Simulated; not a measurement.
# How long does HSE06 take for SiO2?

The system is a periodic cell of composition SiO2. A run at the HSE06 level (72 atoms, 1×1×1 shifted k mesh) finished in 20 s, on one NVIDIA GB300 GPU and 8 threads of an Arm Neoverse V2. Every run below took under a minute.

Cell: 72 atoms, space group P1, edges of 9.902, 9.902 and 11.408 Å, angles of 90°, 90° and 120°, 13.45 Å³ per atom. Single points with forces, populations and analysis of states, run with an electronic-structure code. Settings: a 1×1×1 shifted k mesh; no spin polarisation; symmetry off. Each run used one NVIDIA GB300 GPU and 8 threads of an Arm Neoverse V2.

| Method | Basis | Gap (eV) | Largest force (eV/Å) | Wall time | Notes |
| --- | --- | --- | --- | --- | --- |
| PBEsol | PAW, 420 eV | 0.95 | 31.116 | 3.3 s | also stress |
| r²SCAN | PAW, 500 eV | 1.55 | 31.512 | 5.6 s |  |
| HSE06 | PAW, 420 eV | 2.64 | 31.645 | 20 s |  |

No ratio to PBEsol is drawn for r²SCAN or HSE06, since the runs differ in settings. From PBEsol to HSE06 the gap goes from 0.95 to 2.64 eV. The forces show that the atoms are well away from equilibrium.

Times are wall-clock times, each measured once on a shared host, where other jobs can slow it. Other jobs may have used the GPU too. The program was a development build of December 2026, and later builds may differ in speed. Gaps are read on the k mesh, which can miss the band edges. The 1×1×1 mesh is coarse, and a denser one would cost more. Results belong to these settings; their convergence is not shown here.
